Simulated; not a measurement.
Timings for TiCrH4: PBE and r²SCAN

The system is a crystal of composition TiCrH4. A run at the r²SCAN level (6 atoms, 12×12×12 k mesh) finished in 37 s, on 1 thread of an Intel Xeon 6975P-C (Granite Rapids). Every run below took under a minute.

Starting cell: 6 atoms, space group I4/mmm, edges of 4.516 Å, angles of 116.9°, 116.9° and 95.4°, 11.30 Å³ per atom. Relaxation of cell and atoms, run with an electronic-structure code. Further output: populations. Settings: plane waves to 420 eV with PAW; a 4×4×4 k mesh; spin-polarised. PBE took 15 s on 1 thread of an Intel Xeon 6975P-C (Granite Rapids). Result: relaxed volume 7.05 Å³/atom, no gap, net moment 1.46 μB.

Another cell: 6 atoms, space group I4/mmm, edges of 3.881 Å, angles of 117.1°, 117.1° and 95°, 7.15 Å³ per atom. Single point with forces, stress and populations, run with an electronic-structure code. Settings: plane waves to 500 eV with PAW; a 12×12×12 k mesh; spin-polarised. r²SCAN took 37 s on 1 thread of an Intel Xeon 6975P-C (Granite Rapids). Result: no gap, pressure 3.5 GPa, net moment 2.45 μB.

The r²SCAN run was launched with:
    dft run input.yaml --threads 1 --pin off --max-ram 2560MiB --backend cpu --events-out ev --progress --plain --runs-dir out

Each time is the wall time of a single run on a shared host, where other jobs can slow it. The program was a development build of December 2026, and later builds may differ in speed. With spin, its times can include a search for a lower state. The 4×4×4 mesh is coarse, and a denser one would cost more. Some runs may not have reached the lowest state. The results hold for the settings shown, and need not be converged.
